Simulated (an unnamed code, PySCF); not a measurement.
# What CCSD(T) cost for C3H9BN2

C3H9BN2 (SMILES NB(N)C1CC1) has 15 atoms, and is taken here as neutral and with spin multiplicity 1. A run at the CCSD(T)/def2-SVP level (129 basis functions) took 23 s in the unnamed code, on 2 threads of an Intel Xeon at 2.7 GHz.

Neighbour distances include: B–N 1.40 Å, C–C 1.50 to 1.51 Å, B–C 1.58 Å, N–H 1.00 Å. TDDFT calculations with polarisability, computed with PySCF 2.14.0 (with in-house routines). Settings: density fitting. Each run used 1 thread of an Arm Neoverse V2.
- OLYP (pcSseg-0, 72 functions; 3 singlets; Tamm–Dancoff): lowest singlet excitation 6.10 eV, HOMO–LUMO gap 5.91 eV
- PBE0 (def2-SVPD, 192 functions; 6 singlets and 2 triplets; also fields on a grid): lowest singlet excitation 5.95 eV, HOMO–LUMO gap 7.23 eV

Another geometry was used too. Neighbour distances include: C–C 1.50 to 1.52 Å, B–N 1.42 Å, B–C 1.58 Å, N–H 1.01 Å. Single points, run with the unnamed code. Each run used 2 threads of an Intel Xeon at 2.7 GHz.
- MP2 (def2-TZVPP, 312 functions; 6 frozen orbitals): 12 s; energy −253.62633 hartree, correlation energy −1.03378 hartree
- CCSD(T) (def2-SVP, 129 functions; 6 frozen orbitals): 23 s; energy −253.23598 hartree, correlation energy −0.92627 hartree

No ratio is drawn from the two times, since the runs differ in settings.

Another geometry was used too. Neighbour distances include: C–C 1.49 to 1.51 Å, B–N 1.40 to 1.41 Å, B–C 1.58 Å, N–H 1.00 Å. Single point, computed with the unnamed code. Settings: def2-SVP (129 functions); no search from other starts. r²SCAN-D4 took 2.1 s on 2 threads of an Intel Xeon at 2.7 GHz. Result: energy −253.81680 hartree.

The CCSD(T)/def2-SVP run was launched with `dft run input.yaml --threads 2 --pin off --max-ram 4350MiB --events-out events.jsonl --progress --plain --runs-dir runs`.

Each time is the wall time of a single run on a host shared with other jobs, which makes it rough. The unnamed code was a development build of December 2026, and later builds may differ in speed. Unless noted, its times include a search for a lower state from other starts. Results belong to these settings; their convergence is not shown here.
